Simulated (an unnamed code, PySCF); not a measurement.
What r²SCAN cost for C3H8GeO3

C3H8GeO3 (SMILES [GeH3][O]C1OCCO1) has 15 atoms, and is taken here as neutral and with spin multiplicity 1. A TDDFT calculation at the X3LYP/def2-SVPD level (231 basis functions) finished in PySCF.

Neighbour distances include: Ge–O 1.79 Å, C–O 1.34 to 1.41 Å, C–C 1.55 Å, Ge–H 1.49 to 1.50 Å. Single points, run with the unnamed code. Each run used 4 threads of an Arm Neoverse V1.

Method     Basis                     Energy (hartree)  Wall time  Notes
r²SCAN-D4  def2-SVP (156 functions)  −2421.08927       2.3 s      no search from other starts
HF         STO-3G (56 functions)     −2390.21591       0.30 s

No ratio is drawn from the two times, since the runs differ in settings.

Another geometry was used too. Neighbour distances include: Ge–O 1.78 Å, C–O 1.37 to 1.42 Å, C–C 1.53 Å, Ge–H 1.49 to 1.51 Å. TDDFT calculation with polarisability, computed with PySCF 2.14.0 (with in-house routines). Settings: def2-SVPD (231 functions); density fitting; X3LYP (6 singlets and 2 triplets; Tamm–Dancoff). Result: lowest singlet excitation 6.88 eV, HOMO–LUMO gap 7.87 eV.

The r²SCAN-D4/def2-SVP run was launched with:
    dft run input.yaml --threads 4 --pin off --max-ram 7830MiB --events-out events.jsonl --progress --plain --runs-dir runs

Each time is the wall time of a single run on a shared host, where other jobs can slow it. The times of the unnamed code are those of a development build of December 2026. Unless noted, its times include a search for a lower state from other starts. Results belong to these settings; their convergence is not shown here.
